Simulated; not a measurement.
Na4H4S4: results and run times by method

Na4H4S4 has 12 atoms, and is taken here as neutral and with spin multiplicity 1. A run at the RPA@PBE/def2-TZVP level (300 basis functions) finished in 11 s, on 4 threads of an AMD EPYC 9B14, building on an earlier run. Every run below took under a minute.

Neighbour distances: Na–S 2.72 Å, Na–Na 3.75 Å, S–H 1.35 Å. Single points, run with an electronic-structure code. Settings: no search from other starts. Hardware for each run: 4 threads of an AMD EPYC 9B14.

Method      Basis                      Energy (hartree)  Correlation energy (hartree)  HOMO–LUMO gap (eV)  Wall time  Notes
PBE-D4      def2-TZVP (300 functions)  −2243.57387       –                             3.65                5.5 s      started from an earlier run; also forces
B97M-V      def2-TZVP (300 functions)  −2244.17167       –                             4.02                18 s       started from an earlier run
r²SCAN-D4   def2-TZVP (300 functions)  −2244.50942       –                             4.44                9.0 s      started from an earlier run
HF          STO-3G (76 functions)      −2214.64026       –                             15.90               0.35 s
BHLYP-D4    def2-TZVP (300 functions)  −2244.70255       –                             6.66                8.5 s      started from an earlier run
PBE0-D4     def2-TZVP (300 functions)  −2243.77030       –                             5.32                9.0 s      started from an earlier run
r²SCAN0-D4  def2-TZVP (300 functions)  −2244.46544       –                             5.80                13 s       started from an earlier run
MP2         def2-TZVP (300 functions)  −2241.67518       −1.42443                      –                   7.0 s      24 frozen orbitals; started from an earlier run
RPA@PBE     def2-TZVP (300 functions)  −2242.46393       −2.28163                      –                   11 s       24 frozen orbitals; started from an earlier run

No ratio to PBE-D4/def2-TZVP is drawn for the higher levels, since the runs differ in settings.

The RPA@PBE/def2-TZVP run was launched with:
    dft run in.yaml --threads 4 --pin off --events-out ev --progress --plain --max-ram 4787MiB

Times are wall-clock times, each measured once on a shared host, where other jobs can slow it. The times of the program are those of a development build of December 2026. Results belong to these settings; their convergence is not shown here.
